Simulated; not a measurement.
# How long does CCSD(T) take for CH6FNOSi2?

CH6FNOSi2 (SMILES N=C[Si](O)(F)[SiH3]) has 12 atoms, and is taken here as neutral and with spin multiplicity 1. A run at the CCSD(T)/def2-TZVPP level (292 basis functions) finished in 7.0 s, on one NVIDIA H100 GPU and 2 threads of an AMD EPYC 7R13 (Zen 3). Every run below took under ten seconds.

Neighbour distances include: Si–Si 2.34 Å, Si–F 1.60 Å, Si–O 1.63 Å, Si–C 1.90 Å. Single points, run with an electronic-structure code. Hardware for each run: one NVIDIA H100 GPU and 2 threads of an AMD EPYC 7R13 (Zen 3).

| Method | Basis | Energy (hartree) | Correlation energy (hartree) | HOMO–LUMO gap (eV) | Dipole (D) | Wall time | Notes |
| --- | --- | --- | --- | --- | --- | --- | --- |
| PBE-D4 | def2-TZVPP (292 functions) | −850.16592 | – | 3.75 | 2.84 | 2.7 s | also forces |
| r²SCAN-D4 | def2-TZVPP (292 functions) | −850.56909 | – | 4.20 | 2.87 | 3.3 s | also forces |
| B3LYP-D4 | def2-TZVPP (292 functions) | −850.81407 | – | 5.74 | 2.93 | 3.8 s | also forces |
| PBE0-D4 | def2-TZVPP (292 functions) | −850.22591 | – | 6.16 | – | 3.0 s |  |
| ωB97X-V | def2-TZVPP (292 functions) | −850.57125 | – | 10.78 | – | 3.2 s |  |
| B2PLYP | def2-TZVPP (292 functions) | −850.33354 | – | – | – | 4.1 s | 14 frozen orbitals |
| MP2 | def2-QZVPP (548 functions) | −849.42464 | −1.17577 | – | – | 5.5 s | 14 frozen orbitals |
| CCSD(T) | def2-TZVPP (292 functions) | −849.39293 | −1.17504 | – | – | 7.0 s | 14 frozen orbitals |

No ratio to PBE-D4/def2-TZVPP is drawn for the higher levels, because of different settings or a GPU on a shared host.

The CCSD(T)/def2-TZVPP run was launched with `dft run in.yaml --threads 2 --pin off --events-out ev --progress --plain --max-ram 22528MiB --backend cuda --devices 0, --max-vram 18GiB`.

Each time is the wall time of a single run on a shared host, where other jobs can slow it. Other jobs may have used the GPU too. The times of the program are those of a development build of December 2026. Unless noted, its times include a search for a lower state from other starts. The results hold for the settings shown, and need not be converged.
